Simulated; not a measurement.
# CoSi47 at 2 levels of theory: results, times and hardware

The system is a supercell of composition CoSi47 with a charge of −2 per cell. A run at the r²SCAN level (48 atoms, 3×2×2 k mesh) finished in 4.0 min, on 4 threads of an Arm Neoverse V1. Every run below took under five minutes.

Cell: 48 atoms, edges of 7.332, 9.776 and 8.304 Å, angles of 90°, 90° and 120°, 10.74 Å³ per atom. Single points with forces, stress, populations and field gradients, computed with an electronic-structure code. Settings: a 3×2×2 k mesh; spin-polarised. Each run used 4 threads of an Arm Neoverse V1.
- PBE+U (plane waves to 420 eV with PAW; U = 3.4 eV on Co): 2.7 min; no gap, largest force 0.043 eV/Å, net moment 0.00 μB
- r²SCAN (plane waves to 500 eV with PAW): 4.0 min; no gap, largest force 0.046 eV/Å, net moment 0.18 μB

No ratio is drawn from the two times, since the runs differ in settings.

The r²SCAN run was launched with `dft run input.yaml --threads 4 --pin off --max-ram 8192MiB --backend cpu --events-out ev --progress --plain --runs-dir out`.

Times are wall-clock times, each measured once on a shared host, where other jobs can slow it. The program was a development build of December 2026, and later builds may differ in speed. With spin, its times can include a search for a lower state. Some runs may not have reached the lowest state. The results hold for the settings shown, and need not be converged.
